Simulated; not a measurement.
C2H7AlO2 at 8 levels of theory: results, times and hardware

C2H7AlO2 has 12 atoms, and is taken here as neutral and with spin multiplicity 1. A run at the CCSD(T)/def2-TZVPP level (264 basis functions) finished in 3.1 min, on 4 threads of an Arm Neoverse V1. Every run below took under five minutes.

Neighbour distances include: Al–O 1.79 to 2.01 Å, Al–C 1.95 to 2.40 Å, C–O 1.34 to 1.50 Å, Al–H 1.60 Å. Single points, computed with an electronic-structure code. Each one ran with 4 threads of an Arm Neoverse V1.

Method     Basis                       Energy (hartree)  Correlation energy (hartree)  HOMO–LUMO gap (eV)  Dipole (D)  Wall time  Notes
PBE-D4     def2-TZVPP (264 functions)  −473.05811        –                             4.92                3.06        2.7 s      also forces
r²SCAN-D4  def2-TZVPP (264 functions)  −473.31620        –                             5.79                3.15        5.0 s      also forces
B3LYP-D4   def2-TZVPP (264 functions)  −473.50577        –                             6.63                3.20        4.9 s      also forces
PBE0-D4    def2-TZVPP (264 functions)  −473.09449        –                             7.15                –           3.0 s
ωB97X-V    def2-TZVPP (264 functions)  −473.35091        –                             11.47               –           8.0 s
B2PLYP     def2-TZVPP (264 functions)  −473.17429        –                             –                   –           5.5 s      9 frozen orbitals
MP2        def2-QZVPP (508 functions)  −472.61264        −0.97641                      –                   –           25 s       9 frozen orbitals
CCSD(T)    def2-TZVPP (264 functions)  −472.59827        −0.98041                      –                   –           3.1 min    9 frozen orbitals

At the same numerical settings on the same kind of machine, r²SCAN-D4/def2-TZVPP took about 1.8 times as long as PBE-D4/def2-TZVPP, and B3LYP-D4/def2-TZVPP about 1.8 times. No ratio to PBE-D4/def2-TZVPP is drawn for the other higher levels, since the runs differ in settings.

The CCSD(T)/def2-TZVPP run was launched with:
    dft run in.yaml --threads 4 --pin off --events-out ev --progress --plain --max-ram 10444MiB

Each time is the wall time of a single run on a shared host, where other jobs can slow it. The times of the program are those of a development build of December 2026. Unless noted, its times include a search for a lower state from other starts. The results hold for the settings shown, and need not be converged.
